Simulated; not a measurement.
# How long does HSE06 take for NiGe63?

The system is a supercell of composition NiGe63. A run at the HSE06 level (64 atoms, 1×1×1 shifted k mesh) took 44 s, on one NVIDIA GB200 GPU and 8 threads of an Arm Neoverse V2.

Cell: 64 atoms, edges of 11.351 Å, angles of 90°, 22.85 Å³ per atom. Single point with forces, populations and analysis of states, run with an electronic-structure code. Settings: plane waves to 420 eV with PAW; a 1×1×1 shifted k mesh; no spin polarisation; symmetry off. HSE06 took 44 s on one NVIDIA GB200 GPU and 8 threads of an Arm Neoverse V2. Result: largest force 0.417 eV/Å.

At one k point in this cell, the results of HSE06 may be off.

Starting cell: 64 atoms, edges of 11.351 Å, angles of 90°, 22.85 Å³ per atom. Its atoms' positions may differ from those above. Relaxation of the atoms, computed with an electronic-structure code. Further output: populations. Settings: plane waves to 420 eV with PAW; a 1×1×1 shifted k mesh; no spin polarisation; symmetry off. PBEsol took 4.3 s on one NVIDIA GB200 GPU and 8 threads of an Arm Neoverse V2. Result: gap 0.69 eV.

The HSE06 run was launched with `dft run in.yaml --threads 8 --pin off --max-ram 118750MiB --runs-dir r --events-out ev --progress --plain --backend cuda --devices 0, --max-vram 170GiB`.

Each time is the wall time of a single run on a host shared with other jobs, which makes it rough. Other jobs may have used the GPU too. The times of the program are those of a development build of December 2026. Gaps lie between the cell's highest filled and lowest empty level on the k mesh. Results belong to these settings; their convergence is not shown here.
